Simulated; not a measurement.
Timings for C6H4F2: PBE, CCSD(T) and more

C6H4F2 (SMILES Fc1ccccc1F) has 12 atoms, and is taken here as neutral and with spin multiplicity 1. A run at the CCSD(T)/def2-TZVPP level (304 basis functions) needed 15 s, on one NVIDIA H100 GPU and 2 threads of an AMD EPYC 7R13 (Zen 3).

Neighbour distances: C–F 1.33 Å, C–C 1.38 to 1.39 Å, C–H 1.08 Å. Single points, computed with an electronic-structure code. Hardware for each run: one NVIDIA H100 GPU and 2 threads of an AMD EPYC 7R13 (Zen 3).

Method     Basis                       Energy (hartree)  Correlation energy (hartree)  HOMO–LUMO gap (eV)  Dipole (D)  Wall time  Notes
BLYP-D4    def2-TZVPP (304 functions)  −430.81223        –                             4.68                –           4.4 s
revPBE-D4  def2-TZVPP (304 functions)  −430.79970        –                             4.72                –           4.4 s
B97M-V     def2-TZVPP (304 functions)  −430.83679        –                             5.14                –           7.5 s
r²SCAN-D4  def2-TZVPP (304 functions)  −430.68165        –                             5.07                2.25        6.0 s      also forces
BHLYP-D4   def2-TZVPP (304 functions)  −430.68984        –                             8.61                –           5.5 s
HSE06-D4   def2-TZVPP (304 functions)  −430.41510        –                             5.91                –           5.5 s
PBE0-D4    def2-TZVPP (304 functions)  −430.43638        –                             6.68                –           5.5 s
B2PLYP     def2-TZVPP (304 functions)  −430.58365        –                             –                   –           16 s       8 frozen orbitals
MP2        def2-QZVPP (576 functions)  −430.11960        −1.53011                      –                   –           8.6 s      8 frozen orbitals
RPA@PBE    def2-TZVPP (304 functions)  −430.68070        −2.18830                      –                   –           3.0 s      8 frozen orbitals
CCSD(T)    def2-TZVPP (304 functions)  −430.07688        −1.50536                      –                   –           15 s       8 frozen orbitals

No ratio to BLYP-D4/def2-TZVPP is drawn for the higher levels, because of different settings or a GPU on a shared host. A busy host probably lengthened the run of B2PLYP/def2-TZVPP.

Neighbour distances at the start: C–F 1.34 Å, C–C 1.40 to 1.41 Å, C–H 1.10 Å. Geometry optimisations, run with an electronic-structure code.

Method     Basis                      Energy (hartree)  Dipole (D)  Wall time  Hardware
PBE-D4     def2-SVP (132 functions)   −429.93196        1.98        16 s       4 threads, Intel Xeon at 2.5 GHz (Skylake/Cascade Lake)
r²SCAN-D4  def2-TZVP (272 functions)  −430.68013        2.35        44 s       4 threads, virtual AMD Turin (Zen 5)
B3LYP-D4   def2-TZVP (272 functions)  −430.91263        2.54        52 s       4 threads, virtual AMD Turin (Zen 5)

No ratio to PBE-D4/def2-SVP is drawn for r²SCAN-D4/def2-TZVP or B3LYP-D4/def2-TZVP, since the runs differ in hardware and settings.

The CCSD(T)/def2-TZVPP run was launched with:
    dft run in.yaml --threads 2 --pin off --events-out ev --progress --plain --max-ram 22528MiB --backend cuda --devices 0, --max-vram 18GiB

Times are wall-clock times, each measured once on a shared host, where other jobs can slow it. Other jobs may have used the GPU too. The times of the program are those of a development build of December 2026. Unless noted, its times include a search for a lower state from other starts. The results hold for the settings shown, and need not be converged.
